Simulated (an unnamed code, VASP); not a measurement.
# Cr: results and run times by method

The system is a periodic cell of composition Cr. A run at the HSE06 level (1 atom, 1×1×1 k mesh) took 14 s in the unnamed code, on 4 threads of an Arm Neoverse V2.

Cell: 1 atom, edges of 14.000, 14.400 and 14.800 Å, angles of 90°. Single points, computed with the unnamed code. Settings: a 1×1×1 k mesh; spin-polarised; symmetry off. Hardware for each run: 4 threads of an Arm Neoverse V2.

| Method | Basis | Gap (eV) | Net moment (μB) | Wall time |
| --- | --- | --- | --- | --- |
| PBE | PAW (another set), 420 eV | 2.37 | 6.00 | 19 s |
| revPBE | PAW (another set), 420 eV | 2.17 | 6.00 | 9.6 s |
| r²SCAN | PAW (another set), 500 eV | 2.82 | 6.00 | 7.2 min |
| HSE06 | PAW (another set), 420 eV | 3.60 | 6.00 | 14 s |
| PBE0 | PAW (another set), 420 eV | 4.27 | 6.00 | 12 s |

No ratio to PBE is drawn for r²SCAN, HSE06 or PBE0, because of different settings or searches for a lower state. From PBE to HSE06 the gap goes from 2.37 to 3.60 eV.

The cell is the same as above. Single points with populations, computed with VASP 6.6.1. Settings: a 1×1×1 k mesh; spin-polarised; symmetry off. Hardware for each run: 1 MPI rank on an Intel Xeon.

| Method | Basis | Gap (eV) | Net moment (μB) | Notes |
| --- | --- | --- | --- | --- |
| PBE | PAW (Cr_pv), 400 eV | 2.37 | 6.00 |  |
| r²SCAN | PAW (Cr_pv), 440 eV | 2.78 | 6.00 | also fields on a grid |
| PBE0 | PAW (Cr_pv), 400 eV | 4.33 | 6.00 | also fields on a grid |

From PBE to PBE0 the gap goes from 2.37 to 4.33 eV. r²SCAN and PBE0 include a first step with PBE.

The HSE06 run was launched with `dft run input.yaml --threads 4 --pin off --max-ram 10240MiB --backend cpu --events-out ev --progress --plain --runs-dir out`.

Each time is the wall time of a single run on a host shared with other jobs, which makes it rough. The unnamed code was a development build of December 2026, and later builds may differ in speed. With spin, its times can include a search for a lower state. Gaps lie between the cell's highest filled and lowest empty level on the k mesh. The results hold for the settings shown, and need not be converged.
